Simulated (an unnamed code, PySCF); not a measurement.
# Timings for C4H8BrF: r²SCAN, CCSD(T) and more

C4H8BrF (SMILES CC(C)(F)CBr) has 14 atoms, and is taken here as neutral and with spin multiplicity 1. A run at the CCSD(T)/def2-SVP level (142 basis functions) finished in 27 s in the unnamed code, on 4 threads of an Arm Neoverse V2.

Neighbour distances: C–Br 1.96 Å, C–F 1.41 Å, C–C 1.52 to 1.53 Å, C–H 1.10 Å. Single points, run with the unnamed code. Each one ran with 4 threads of an Arm Neoverse V2.
- MP2 (def2-TZVPP, 315 functions; 14 frozen orbitals): 6.9 s; energy −2829.31965 hartree, correlation energy −1.22404 hartree
- CCSD(T) (def2-SVP, 142 functions; 14 frozen orbitals): 27 s; energy −2828.55294 hartree, correlation energy −1.07003 hartree

No cost ratio is given, since the runs differ in settings.

Another geometry was used too. Neighbour distances: C–Br 1.94 Å, C–F 1.40 Å, C–C 1.51 to 1.53 Å, C–H 1.10 Å. Single point, run with PySCF 2.14.0 (with in-house routines). Settings: def2-TZVP (251 functions); density fitting. M06-2X result: energy −2831.27895 hartree, HOMO–LUMO gap 10.24 eV, dipole 0.60 D.

Another geometry was used too. Neighbour distances: C–Br 1.95 Å, C–F 1.39 Å, C–C 1.52 to 1.53 Å, C–H 1.09 Å. Single point, computed with the unnamed code. Settings: def2-SVP (142 functions); no search from other starts. r²SCAN-D4 took 1.6 s on 4 threads of an Arm Neoverse V2. Result: energy −2830.59694 hartree.

The CCSD(T)/def2-SVP run was launched with `dft run input.yaml --threads 4 --pin off --max-ram 7830MiB --events-out events.jsonl --progress --plain --runs-dir runs`.

Each time is the wall time of a single run on a host shared with other jobs, which makes it rough. The unnamed code was a development build of December 2026, and later builds may differ in speed. Unless noted, its times include a search for a lower state from other starts. Results belong to these settings; their convergence is not shown here.
